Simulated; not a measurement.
C3H8FNSi: results and run times by method

C3H8FNSi (SMILES C=CC[SiH](N)F) has 14 atoms, and is taken here as neutral and with spin multiplicity 1. A run at the CCSD(T)/def2-SVP level (128 basis functions) finished in 23 s, on 2 threads of an Intel Xeon at 2.7 GHz. Every run below took under a minute.

Neighbour distances include: Si–F 1.64 Å, Si–N 1.71 Å, Si–C 1.88 Å, C–C 1.34 to 1.50 Å. Single points, computed with an electronic-structure code. Each one ran with 2 threads of an Intel Xeon at 2.7 GHz.

Method   Basis                       Energy (hartree)  Correlation energy (hartree)  Wall time  Notes
MP2      def2-TZVPP (309 functions)  −562.38646        −1.08479                      11 s       10 frozen orbitals
CCSD(T)  def2-SVP (128 functions)    −561.81096        −0.94497                      23 s       10 frozen orbitals

No ratio is drawn from the two times, since the runs differ in settings.

Another geometry was used too. Neighbour distances include: Si–F 1.62 Å, Si–N 1.71 Å, Si–C 1.90 Å, C–C 1.32 to 1.49 Å. Single point, run with an electronic-structure code. Settings: def2-SVP (128 functions); no search from other starts. r²SCAN-D4 took 2.5 s on 2 threads of an Intel Xeon at 2.7 GHz. Result: energy −562.82456 hartree.

The CCSD(T)/def2-SVP run was launched with:
    dft run input.yaml --threads 2 --pin off --max-ram 4350MiB --events-out events.jsonl --progress --plain --runs-dir runs

Times are wall-clock times, each measured once on a host shared with other jobs, which makes it rough. The times of the program are those of a development build of December 2026. Unless noted, its times include a search for a lower state from other starts. The results hold for the settings shown, and need not be converged.
